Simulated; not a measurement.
# What r²SCAN and PBE0 cost for C2H9GaN

C2H9GaN (SMILES [CH3][Ga]([CH3])[NH3+]) has 13 atoms, and is taken here with a charge of +1 and with spin multiplicity 3, which need not be its ground state. A run at the PBE0/def2-TZVPD level (246 basis functions) took 19 s, on 2 threads of an Intel Xeon at 2.7 GHz.

Neighbour distances: Ga–N 2.16 Å, Ga–C 1.95 Å, N–H 1.02 Å, C–H 1.09 to 1.10 Å. Single point, computed with an electronic-structure code. Settings: def2-TZVPD (246 functions); unrestricted. PBE0 took 19 s on 2 threads of an Intel Xeon at 2.7 GHz. Result: energy −2060.48003 hartree.

Another geometry was used too. Neighbour distances: Ga–N 2.26 Å, Ga–C 2.04 Å, N–H 1.02 Å, C–H 1.09 Å. Single point, computed with an electronic-structure code. Settings: def2-SVP (119 functions); unrestricted; no search from other starts. r²SCAN-D4 took 4.2 s on 2 threads of an Intel Xeon at 2.7 GHz. Result: energy −2060.41007 hartree.

The PBE0/def2-TZVPD run was launched with `dft run input.yaml --threads 2 --pin off --max-ram 4350MiB --events-out events.jsonl --progress --plain --runs-dir runs`.

Each time is the wall time of a single run on a shared host, where other jobs can slow it. The times of the program are those of a development build of December 2026. Unless noted, its times include a search for a lower state from other starts. Results belong to these settings; their convergence is not shown here.
